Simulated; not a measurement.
# GdSe2 at 2 levels of theory: results, times and hardware

The system is a crystal of composition GdSe2. A relaxation of cell and atoms at the r²SCAN level (6 atoms, 10×10×6 k mesh) finished in 18 min, on 1 thread of an Arm Neoverse V1.

Starting cell: 6 atoms, space group P4/nmm, edges of 4.091, 4.091 and 8.395 Å, angles of 90°, 23.41 Å³ per atom. Relaxations of cell and atoms, run with an electronic-structure code. Further output: populations. Settings: a 10×10×6 k mesh; spin-polarised.

| Method | Basis | Relaxed volume (Å³/atom) | Gap (eV) | Net moment (μB) | Wall time | Hardware |
| --- | --- | --- | --- | --- | --- | --- |
| PBE | PAW, 420 eV | 23.61 | none | 13.86 | 8.4 min | 1 thread, Arm Neoverse V2 |
| r²SCAN | PAW, 500 eV | 23.41 | none | 13.98 | 18 min | 1 thread, Arm Neoverse V1 |

No cost ratio is given, since the runs differ in hardware and settings.

The r²SCAN run was launched with `dft run input.yaml --threads 1 --pin off --max-ram 2560MiB --backend cpu --events-out ev --progress --plain --runs-dir out`.

Times are wall-clock times, each measured once on a host shared with other jobs, which makes it rough. The times of the program are those of a development build of December 2026. With spin, its times can include a search for a lower state. Some runs may not have reached the lowest state. The results hold for the settings shown, and need not be converged.
